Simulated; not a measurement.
# What HF and r²SCAN cost for InN2H

InN2H (SMILES N=[N][In]) has 4 atoms, and is taken here as neutral and with spin multiplicity 1. A run at the r²SCAN-D4/def2-SVP level (59 basis functions) took 4.5 s, on 1 thread of an AMD EPYC (Zen 3). Every run below took under ten seconds.

Neighbour distances: In–N 2.08 Å, N–N 1.23 Å, N–H 1.06 Å. Single points, computed with an electronic-structure code. Each run used 1 thread of an AMD EPYC (Zen 3).
- r²SCAN-D4 (def2-SVP, 59 functions; no search from other starts; core potential): 4.5 s; energy −300.10197 hartree, HOMO–LUMO gap 1.05 eV
- HF (STO-3G, 38 functions): 1.9 s; energy −5790.83338 hartree

No ratio is drawn from the two times, since the runs differ in settings.

The r²SCAN-D4/def2-SVP run was launched with `dft run input.yaml --threads 1 --pin off --max-ram 2610MiB --events-out events.jsonl --progress --plain --runs-dir runs`.

Each time is the wall time of a single run on a host shared with other jobs, which makes it rough. The times of the program are those of a development build of December 2026. Unless noted, its times include a search for a lower state from other starts. The results hold for the settings shown, and need not be converged.
